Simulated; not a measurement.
# What PBE and PBE0 cost for Ni3H2

Ni3H2 has 5 atoms, and is taken here with a charge of +1 and with spin multiplicity 2. A run at the PBE0-D4/def2-TZVP level (147 basis functions) needed 96 s, on 4 threads of an Arm Neoverse N1. Every run below took under five minutes.

Neighbour distances: Ni–Ni 2.18 Å, Ni–H 1.49 to 1.86 Å. Single points, run with an electronic-structure code. Settings: def2-TZVP (147 functions); unrestricted; no search from other starts. Each run used 4 threads of an Arm Neoverse N1.
- PBE-D4 (started from an earlier run): 27 s; energy −4525.23593 hartree
- r²SCAN-D4 (started from an earlier run): 1.7 min; energy −4525.87414 hartree
- PBE0-D4: 96 s; energy −4525.19071 hartree

No ratio to PBE-D4 is drawn for r²SCAN-D4 or PBE0-D4, because of different settings or a start from an earlier run. ⟨S²⟩ of the unrestricted determinant reaches 1.80, against 0.75 for a pure spin state.

The PBE0-D4 run was launched with `dft run in.yaml --threads 4 --pin off --events-out ev --progress --plain --max-ram 3916MiB`.

Times are wall-clock times, each measured once on a host shared with other jobs, which makes it rough. The program was a development build of December 2026, and later builds may differ in speed. The results hold for the settings shown, and need not be converged.
